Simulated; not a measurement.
BSiNH5OF: results and run times by method

BSiNH5OF (SMILES BN[SiH](O)F) has 10 atoms, and is taken here as neutral and with spin multiplicity 1. A run at the CCSD(T)/def2-TZVPP level (236 basis functions) finished in 1.8 min, on 4 threads of an Arm Neoverse V1. Every run below took under five minutes.

Neighbour distances include: Si–F 1.60 Å, Si–O 1.63 Å, Si–N 1.72 Å, B–N 1.40 Å. Single points, run with an electronic-structure code. Each one ran with 4 threads of an Arm Neoverse V1.

Method        Basis                       Energy (hartree)  Correlation energy (hartree)  HOMO–LUMO gap (eV)  Dipole (D)  Wall time  Notes
BLYP-D4       def2-TZVPP (236 functions)  −547.43355        –                             6.43                –           1.9 s
revPBE-D4     def2-TZVPP (236 functions)  −547.33921        –                             6.41                –           1.6 s
B97M-V        def2-TZVPP (236 functions)  −547.34385        –                             7.02                –           6.0 s
r²SCAN-D4     def2-TZVPP (236 functions)  −547.32595        –                             7.06                1.79        3.9 s      also forces
CAM-B3LYP-D4  def2-TZVPP (236 functions)  −547.40867        –                             11.31               –           2.7 s
HSE06-D4      def2-TZVPP (236 functions)  −547.06044        –                             7.98                –           2.4 s
PBE0-D4       def2-TZVPP (236 functions)  −547.07960        –                             8.77                –           2.3 s
PBE-QIDH      def2-TZVPP (236 functions)  −546.96364        –                             –                   –           4.4 s      9 frozen orbitals
MP2           def2-QZVPP (448 functions)  −546.61956        −0.99334                      –                   –           16 s       9 frozen orbitals
RPA@PBE       def2-TZVPP (236 functions)  −547.00844        −1.46453                      –                   –           4.1 s      9 frozen orbitals
CCSD(T)       def2-TZVPP (236 functions)  −546.58294        −0.97909                      –                   –           1.8 min    9 frozen orbitals

With matching settings and hardware, PBE-QIDH/def2-TZVPP took about 2.4 times as long as BLYP-D4/def2-TZVPP, RPA@PBE/def2-TZVPP about 2.2 times and CCSD(T)/def2-TZVPP about 58 times. No ratio to BLYP-D4/def2-TZVPP is drawn for r²SCAN-D4/def2-TZVPP or MP2/def2-QZVPP, since the runs differ in settings.

The CCSD(T)/def2-TZVPP run was launched with:
    dft run in.yaml --threads 4 --pin off --events-out ev --progress --plain --max-ram 10444MiB

Each time is the wall time of a single run on a host shared with other jobs, which makes it rough. The program was a development build of December 2026, and later builds may differ in speed. Unless noted, its times include a search for a lower state from other starts. Results belong to these settings; their convergence is not shown here.
